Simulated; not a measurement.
# The cost of calculations on GaSi2H4OF

GaSi2H4OF has 9 atoms, and is taken here as neutral and with spin multiplicity 1. A run at the r²SCAN-D4/def2-SVP level (116 basis functions) needed 1.3 s, on 2 threads of an Intel Xeon 6975P-C (Granite Rapids). Every run below took under ten seconds.

Neighbour distances include: Ga–Si 2.60 Å, Ga–O 2.06 Å, Si–F 1.61 Å, Si–O 1.60 to 2.10 Å. Single points, computed with an electronic-structure code. Hardware for each run: 2 threads of an Intel Xeon 6975P-C (Granite Rapids).

| Method | Basis | Energy (hartree) | HOMO–LUMO gap (eV) | Wall time | Notes |
| --- | --- | --- | --- | --- | --- |
| r²SCAN-D4 | def2-SVP (116 functions) | −2680.69935 | 3.18 | 1.3 s | no search from other starts |
| HF | STO-3G (50 functions) | −2646.26169 | – | 0.83 s |  |

No ratio is drawn from the two times, since the runs differ in settings.

The r²SCAN-D4/def2-SVP run was launched with `dft run input.yaml --threads 2 --pin off --max-ram 4350MiB --events-out events.jsonl --progress --plain --runs-dir runs`.

Each time is the wall time of a single run on a shared host, where other jobs can slow it. The program was a development build of December 2026, and later builds may differ in speed. Unless noted, its times include a search for a lower state from other starts. Results belong to these settings; their convergence is not shown here.
